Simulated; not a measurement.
The cost of calculations on CH3AlOTe

CH3AlOTe (SMILES [TeH][Al]1[CH2][O]1) has 7 atoms, and is taken here as neutral and with spin multiplicity 1. A run at the CCSD(T)/def2-TZVPP level (196 basis functions) needed 69 s, on 2 threads of an Intel Xeon Platinum 8488C (Sapphire Rapids). Every run below took under five minutes.

Neighbour distances include: Al–Te 2.50 Å, Al–O 1.71 Å, Al–C 1.88 Å, C–O 1.48 Å. Single points, computed with an electronic-structure code. Settings: core potential. Each one ran with 2 threads of an Intel Xeon Platinum 8488C (Sapphire Rapids).

Method     Basis                       Energy (hartree)  Correlation energy (hartree)  HOMO–LUMO gap (eV)  Dipole (D)  Wall time  Notes
LDA        def2-TZVPP (196 functions)  −623.31199        –                             2.98                –           1.1 s
wPBEh      def2-TZVPP (196 functions)  −625.44412        –                             –                   –           2.6 s
B97M-V     def2-TZVPP (196 functions)  −625.55887        –                             3.52                –           6.0 s
r²SCAN-D4  def2-TZVPP (196 functions)  −625.67210        –                             3.52                2.43        3.4 s      also forces
HSE06-D4   def2-TZVPP (196 functions)  −625.41046        –                             4.24                –           2.8 s
LC-ωPBE    def2-TZVPP (196 functions)  −625.52523        –                             9.71                –           2.4 s
PBE0-D4    def2-TZVPP (196 functions)  −625.42383        –                             5.01                –           2.4 s
PBE-QIDH   def2-TZVPP (196 functions)  −625.14912        –                             –                   –           4.9 s      11 frozen orbitals
MP2        def2-QZVPP (356 functions)  −624.60343        −1.13724                      –                   –           14 s       11 frozen orbitals
RPA@PBE    def2-TZVPP (196 functions)  −624.76211        −1.36278                      –                   –           4.9 s      11 frozen orbitals
CCSD(T)    def2-TZVPP (196 functions)  −624.41973        −0.96762                      –                   –           69 s       11 frozen orbitals

At the same numerical settings on the same kind of machine, PBE-QIDH/def2-TZVPP took about 4.3 times as long as LDA/def2-TZVPP, RPA@PBE/def2-TZVPP about 4.3 times and CCSD(T)/def2-TZVPP about 60 times. No ratio to LDA/def2-TZVPP is drawn for r²SCAN-D4/def2-TZVPP or MP2/def2-QZVPP, since the runs differ in settings.

The CCSD(T)/def2-TZVPP run was launched with:
    dft run in.yaml --threads 2 --pin off --events-out ev --progress --plain --max-ram 4352MiB

Times are wall-clock times, each measured once on a shared host, where other jobs can slow it. The program was a development build of December 2026, and later builds may differ in speed. Unless noted, its times include a search for a lower state from other starts. Results belong to these settings; their convergence is not shown here.
